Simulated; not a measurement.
# GeN2H6F4: results and run times by method

GeN2H6F4 has 13 atoms, and is taken here as neutral and with spin multiplicity 1. A run at the CCSD(T)/def2-SVP level (146 basis functions) took 52 s, on 4 threads of an Arm Neoverse V2, building on an earlier run. Every run below took under a minute.

Neighbour distances: Ge–F 1.78 Å, Ge–N 2.04 Å, N–H 1.02 Å. Single points, run with an electronic-structure code. Settings: no search from other starts; started from an earlier run. Each run used 4 threads of an Arm Neoverse V2.

| Method | Basis | Energy (hartree) | Correlation energy (hartree) | HOMO–LUMO gap (eV) | Wall time | Notes |
| --- | --- | --- | --- | --- | --- | --- |
| PBE-D4 | def2-TZVP (270 functions) | −2589.11080 | – | 6.23 | 3.5 s | also forces |
| B97M-V | def2-TZVP (270 functions) | −2589.38421 | – | 7.09 | 12 s |  |
| r²SCAN-D4 | def2-TZVP (270 functions) | −2589.71380 | – | 7.43 | 6.5 s |  |
| B3LYP-D4 | def2-TZVP (270 functions) | −2589.99676 | – | 8.52 | 5.5 s |  |
| CAM-B3LYP-D4 | def2-TZVP (270 functions) | −2589.93496 | – | 11.56 | 6.0 s |  |
| PBE0-D4 | def2-TZVP (270 functions) | −2589.17135 | – | 9.23 | 5.5 s |  |
| MP2 | def2-TZVP (270 functions) | −2587.66565 | −1.71177 | – | 5.5 s | 15 frozen orbitals |
| CCSD(T) | def2-SVP (146 functions) | −2586.44041 | −1.39778 | – | 52 s | 15 frozen orbitals |

No ratio to PBE-D4/def2-TZVP is drawn for the higher levels, since the runs differ in settings.

The CCSD(T)/def2-SVP run was launched with `dft run in.yaml --threads 4 --pin off --events-out ev --progress --plain --max-ram 4787MiB`.

Times are wall-clock times, each measured once on a host shared with other jobs, which makes it rough. The program was a development build of December 2026, and later builds may differ in speed. The results hold for the settings shown, and need not be converged.
